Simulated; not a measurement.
# The cost of calculations on BeGa35N35

The system is a supercell of composition BeGa35N35. A run at the HSE06 level (71 atoms, 1×1×1 shifted k mesh) took 30 s, on one NVIDIA H100 GPU and 4 threads of an AMD EPYC 7R13 (Zen 3), building on an earlier run.

Cell: 71 atoms, edges of 9.656, 9.656 and 10.487 Å, angles of 90°, 90° and 120°, 11.93 Å³ per atom. Single points with forces, computed with an electronic-structure code. Settings: no spin polarisation. Each run used one NVIDIA H100 GPU and 4 threads of an AMD EPYC 7R13 (Zen 3).

| Method | Basis | k mesh | Gap (eV) | Largest force (eV/Å) | Wall time | Notes |
| --- | --- | --- | --- | --- | --- | --- |
| PBE | PAW (an earlier set), 420 eV | 2×2×2 shifted | 2.44 | 0.099 | 14 s | started from an earlier run; also populations and analysis of states |
| r²SCAN | PAW (an earlier set), 500 eV | 2×2×2 shifted | 2.79 | 0.270 | 13 s |  |
| HSE06 | PAW (an earlier set), 420 eV | 1×1×1 shifted | 3.73 | 0.344 | 30 s | started from an earlier run; also populations and analysis of states |

No ratio to PBE is drawn for r²SCAN or HSE06, since the runs differ in settings.

Times are wall-clock times, each measured once on a shared host, where other jobs can slow it. Other jobs may have used the GPU too. The program was a development build of December 2026, and later builds may differ in speed. Gaps lie between the cell's highest filled and lowest empty level on the k mesh. The 1×1×1 mesh is coarse, and a denser one would cost more. Results belong to these settings; their convergence is not shown here.
